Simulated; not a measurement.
# C3H9Sn: results and run times by method

C3H9Sn (SMILES CC[CH2][SnH2]) has 13 atoms, and is taken here as neutral and with spin multiplicity 2. A run at the r²SCAN-D4/def2-SVP level (113 basis functions) took 5.1 s, on 2 threads of an Arm Neoverse V2. Every run below took under ten seconds.

Neighbour distances: Sn–C 2.31 Å, C–C 1.50 to 1.52 Å, Sn–H 1.79 Å, C–H 1.09 to 1.10 Å. Single points, computed with an electronic-structure code. Settings: unrestricted. Hardware for each run: 2 threads of an Arm Neoverse V2.

| Method | Basis | Energy (hartree) | Wall time | Notes |
| --- | --- | --- | --- | --- |
| r²SCAN-D4 | def2-SVP (113 functions) | −333.88437 | 5.1 s | no search from other starts; core potential |
| HF | STO-3G (51 functions) | −6080.70940 | 0.70 s |  |

No cost ratio is given, since the runs differ in settings.

The r²SCAN-D4/def2-SVP run was launched with `dft run input.yaml --threads 2 --pin off --max-ram 4350MiB --events-out events.jsonl --progress --plain --runs-dir runs`.

Times are wall-clock times, each measured once on a shared host, where other jobs can slow it. The program was a development build of December 2026, and later builds may differ in speed. Unless noted, its times include a search for a lower state from other starts. The results hold for the settings shown, and need not be converged.
